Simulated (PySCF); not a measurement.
What PBE0 and B3LYP cost for CBCl2NS

CBCl2NS (SMILES S=C=NB(Cl)Cl) has 6 atoms, and is taken here as neutral and with spin multiplicity 1. An NMR calculation at the B3LYP/pcSseg-1 level (123 basis functions) finished in 7.0 s in PySCF, on 1 thread of an Arm Neoverse V1. Every run below took under a minute.

Neighbour distances: B–Cl 1.75 Å, C–S 1.57 Å, C–N 1.20 Å, B–N 1.40 Å. NMR calculations, computed with PySCF 2.14.0 (with in-house routines). Settings: pcSseg-1 (123 functions); density fitting. Each one ran with 1 thread of an Arm Neoverse V1.

Method  Mean C shielding (ppm)  HOMO–LUMO gap (eV)  Wall time  Notes
B3LYP   31.6                    5.14                7.0 s
PBE0    36.3                    5.54                12 s       also field gradients and fields on a grid

No ratio is drawn from the two times, since the runs differ in settings.

Times are wall-clock times, each measured once on a shared host, where other jobs can slow it. Results belong to these settings; their convergence is not shown here.
